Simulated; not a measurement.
# How long does RPA@PBE take for C12H14F2I3NO5S?

C12H14F2I3NO5S (SMILES C[N+](C)(C)C.O=C(Oc1c(I)cc(I)cc1I)C(F)(F)S(=O)(=O)[O-]) has 38 atoms, and is taken here as neutral and with spin multiplicity 1. A run at the RPA@PBE/def2-SVP level (446 basis functions) took 30 s, on one NVIDIA H100 GPU and 2 threads of an AMD EPYC 7R13 (Zen 3), building on an earlier run.

Neighbour distances include: C–I 2.10 to 2.12 Å, S–O 1.48 to 1.52 Å, C–S 1.92 Å, C–F 1.35 to 1.37 Å. No bond of normal length joins C4H12N and C8H2F2I3O5S, which come within 1.96 Å. Single points, computed with an electronic-structure code. Settings: no search from other starts. Each run used one NVIDIA H100 GPU and 2 threads of an AMD EPYC 7R13 (Zen 3).

| Method | Basis | Energy (hartree) | Correlation energy (hartree) | HOMO–LUMO gap (eV) | Dipole (D) | Wall time | Notes |
| --- | --- | --- | --- | --- | --- | --- | --- |
| PBE-D4 | def2-TZVP (891 functions) | −2386.63060 | – | 2.91 | 12.74 | 22 s | density fitting; core potential; started from an earlier run; also forces |
| r²SCAN-D4 | def2-TZVP (891 functions) | −2387.79160 | – | 3.34 | 12.89 | 20 s | density fitting; core potential; started from an earlier run; also forces |
| HF | STO-3G (204 functions) | −22020.78927 | – | 11.24 | – | 19 s |  |
| B3LYP-D4 | def2-TZVP (891 functions) | −2388.36935 | – | 4.59 | – | 21 s | density fitting; core potential; started from an earlier run |
| PBE0-D4 | def2-TZVP (891 functions) | −2386.73846 | – | 5.01 | – | 24 s | density fitting; core potential; started from an earlier run |
| r²SCANh-D4 | def2-TZVP (891 functions) | −2387.68881 | – | 4.15 | – | 27 s | density fitting; core potential; started from an earlier run |
| PBE-QIDH | def2-TZVP (891 functions) | −2385.97640 | – | – | – | 24 s | 37 frozen orbitals; density fitting; core potential; started from an earlier run |
| MP2 | def2-SVP (446 functions) | −2380.14326 | −3.60666 | – | – | 26 s | 37 frozen orbitals; core potential; started from an earlier run |
| RPA@PBE | def2-SVP (446 functions) | −2381.77183 | −5.47431 | – | – | 30 s | 37 frozen orbitals; core potential; started from an earlier run |

No ratio to PBE-D4/def2-TZVP is drawn for the higher levels, because of different settings or a start from an earlier run. A busy host probably lengthened several of these runs.

The RPA@PBE/def2-SVP run was launched with `dft run in.yaml --threads 2 --pin off --events-out ev --progress --plain --max-ram 32768MiB --backend cuda --devices 0, --max-vram 18GiB`.

Times are wall-clock times, each measured once on a shared host, where other jobs can slow it. Other jobs may have used the GPU too. The program was a development build of December 2026, and later builds may differ in speed. Results belong to these settings; their convergence is not shown here.
